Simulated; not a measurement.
# Timings for Si3F: PBE0 and CCSD(T)

Si3F (SMILES F[Si]1=[Si]=[Si+]1) has 4 atoms, and is taken here with a charge of +1 and with spin multiplicity 1. A run at the CCSD(T)/def2-TZVPP level (157 basis functions) needed 69 s, on 1 thread of an AMD EPYC (Zen 3). Every run below took under five minutes.

Neighbour distances: Si–Si 2.10 to 2.53 Å, Si–F 1.58 Å. Single points, computed with an electronic-structure code. Each run used 1 thread of an AMD EPYC (Zen 3).
- PBE0 (def2-TZVPD, 169 functions; also forces): 18 s; energy −967.59507 hartree, HOMO–LUMO gap 2.65 eV
- CCSD(T) (def2-TZVPP, 157 functions; 16 frozen orbitals): 69 s; energy −966.56668 hartree, correlation energy −0.59961 hartree

No ratio is drawn from the two times, since the runs differ in settings.

The CCSD(T)/def2-TZVPP run was launched with `dft run input.yaml --threads 1 --pin off --max-ram 2610MiB --events-out events.jsonl --progress --plain --runs-dir runs`.

Times are wall-clock times, each measured once on a host shared with other jobs, which makes it rough. The program was a development build of December 2026, and later builds may differ in speed. Unless noted, its times include a search for a lower state from other starts. The results hold for the settings shown, and need not be converged.
